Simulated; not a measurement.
# Ge3O6: results and run times by method

Ge3O6 has 9 atoms, and is taken here with a charge of +1 and with spin multiplicity 2. A run at the PBE0-D4/def2-TZVP level (330 basis functions) needed 2.6 min, on 4 threads of an Arm Neoverse V2. Every run below took under five minutes.

Neighbour distances: Ge–O 1.64 to 1.79 Å. Single points, computed with an electronic-structure code. Settings: def2-TZVP (330 functions); unrestricted; no search from other starts. Each run used 4 threads of an Arm Neoverse V2.

| Method | Energy (hartree) | Wall time | Notes |
| --- | --- | --- | --- |
| PBE-D4 | −6680.90550 | 11 s | started from an earlier run |
| r²SCAN-D4 | −6682.03083 | 29 s | started from an earlier run |
| PBE0-D4 | −6680.97739 | 2.6 min |  |

No ratio to PBE-D4 is drawn for r²SCAN-D4 or PBE0-D4, because of different settings or a start from an earlier run.

The PBE0-D4 run was launched with `dft run in.yaml --threads 4 --pin off --events-out ev --progress --plain --max-ram 6963MiB`.

Each time is the wall time of a single run on a shared host, where other jobs can slow it. The program was a development build of December 2026, and later builds may differ in speed. Results belong to these settings; their convergence is not shown here.
